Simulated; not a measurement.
# How long does CCSD(T) take for C4H4N2O2?

C4H4N2O2 (SMILES O=Cc1cncn1O) has 12 atoms, and is taken here as neutral and with spin multiplicity 1. A run at the CCSD(T)/def2-SVP level (132 basis functions) took 2.8 min, on 2 threads of an AMD EPYC (Zen 3).

Neighbour distances include: N–O 1.36 Å, C–O 1.23 Å, C–N 1.34 to 1.39 Å, C–C 1.40 to 1.44 Å. Single points, computed with an electronic-structure code. Hardware for each run: 2 threads of an AMD EPYC (Zen 3).
- MP2 (def2-TZVPP, 304 functions; 8 frozen orbitals): 65 s; energy −413.99520 hartree, correlation energy −1.49421 hartree
- CCSD(T) (def2-SVP, 132 functions; 8 frozen orbitals): 2.8 min; energy −413.30519 hartree, correlation energy −1.28479 hartree

No cost ratio is given, since the runs differ in settings.

Another geometry was used too. Neighbour distances include: N–O 1.36 Å, C–O 1.22 Å, C–N 1.32 to 1.38 Å, C–C 1.39 to 1.43 Å. Single point, computed with an electronic-structure code. Settings: def2-SVP (132 functions); no search from other starts. r²SCAN-D4 took 12 s on 2 threads of an AMD EPYC (Zen 3). Result: energy −414.19226 hartree, HOMO–LUMO gap 3.77 eV.

The CCSD(T)/def2-SVP run was launched with `dft run input.yaml --threads 2 --pin off --max-ram 5220MiB --events-out events.jsonl --progress --plain --runs-dir runs`.

Times are wall-clock times, each measured once on a shared host, where other jobs can slow it. The times of the program are those of a development build of December 2026. Unless noted, its times include a search for a lower state from other starts. The results hold for the settings shown, and need not be converged.
